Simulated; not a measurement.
The cost of calculations on CH2BBrZn

CH2BBrZn has 6 atoms, and is taken here as neutral and with spin multiplicity 1. A run at the r²SCAN-D4/def2-SVP level (101 basis functions) finished in 1.8 s, on 1 thread of an Intel Xeon 6975P-C (Granite Rapids).

Neighbour distances include: Zn–Br 2.87 Å, B–Br 1.97 Å, Zn–C 1.95 Å, B–C 1.43 Å. Single points, run with an electronic-structure code. Each run used 1 thread of an Intel Xeon 6975P-C (Granite Rapids).

Method     Basis                     Energy (hartree)  Wall time  Notes
r²SCAN-D4  def2-SVP (101 functions)  −4416.97998       1.8 s      no search from other starts
HF         STO-3G (48 functions)     −4364.90529       1.6 s

No cost ratio is given, since the runs differ in settings.

The r²SCAN-D4/def2-SVP run was launched with:
    dft run input.yaml --threads 1 --pin off --max-ram 2610MiB --events-out events.jsonl --progress --plain --runs-dir runs

Times are wall-clock times, each measured once on a host shared with other jobs, which makes it rough. The program was a development build of December 2026, and later builds may differ in speed. Unless noted, its times include a search for a lower state from other starts. Results belong to these settings; their convergence is not shown here.
